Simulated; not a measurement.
# How long does B3LYP take for C2H5AlN2?

C2H5AlN2 has 10 atoms, and is taken here with a charge of −1 and with spin multiplicity 2. A run at the B3LYP/def2-SVP level (99 basis functions) finished in 6.0 s, on 1 thread of an Intel Xeon Platinum 8259CL (Cascade Lake).

Neighbour distances include: Al–N 1.87 Å, Al–C 2.01 Å, C–C 1.24 Å, N–H 1.02 Å. Single points, run with an electronic-structure code. Settings: def2-SVP (99 functions); unrestricted. Each run used 1 thread of an Intel Xeon Platinum 8259CL (Cascade Lake).

| Method | Energy (hartree) | Wall time |
| --- | --- | --- |
| PBE | −430.55495 | 4.5 s |
| B3LYP | −430.95395 | 6.0 s |

No ratio is drawn from the two times, because of searches for a lower state.

The B3LYP run was launched with `dft run in.yaml --threads 1 --pin off --max-ram 3480MiB --events-out events.jsonl --progress --plain --runs-dir runs`.

Times are wall-clock times, each measured once on a host shared with other jobs, which makes it rough. The program was a development build of December 2026, and later builds may differ in speed. Unless noted, its times include a search for a lower state from other starts. The results hold for the settings shown, and need not be converged.
